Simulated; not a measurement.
How long does r²SCAN take for SrSiI6?

The system is a crystal of composition SrSiI6. A relaxation of cell and atoms at the r²SCAN+rVV10 level (8 atoms, 4×4×4 k mesh) needed 1.7 min, on 4 threads of an Arm Neoverse V1. Every run below took under five minutes.

Starting cell: 8 atoms, space group R-3m, edges of 7.617 Å, angles of 108.8°, 43.50 Å³ per atom. Relaxation of cell and atoms, run with an electronic-structure code. Settings: plane waves to 500 eV with PAW; a 4×4×4 k mesh; no spin polarisation. r²SCAN+rVV10 took 1.7 min on 4 threads of an Arm Neoverse V1. Result: relaxed volume 43.44 Å³/atom, gap 0.17 eV.

Starting cell: 8 atoms, space group R-3m, edges of 7.262 Å, angles of 98.3°, 46.20 Å³ per atom. Relaxation of cell and atoms, computed with an electronic-structure code. Settings: plane waves to 420 eV with PAW; a 4×4×4 k mesh; no spin polarisation. PBEsol took 82 s on 4 threads of an Arm Neoverse V1. Result: relaxed volume 43.50 Å³/atom, gap 0.10 eV.

The r²SCAN+rVV10 run was launched with:
    dft run input.yaml --threads 4 --pin off --max-ram 4608MiB --backend cpu --events-out ev --progress --plain --runs-dir out

Each time is the wall time of a single run on a host shared with other jobs, which makes it rough. The times of the program are those of a development build of December 2026. Gaps are read on the k mesh, which can miss the band edges. The results hold for the settings shown, and need not be converged.
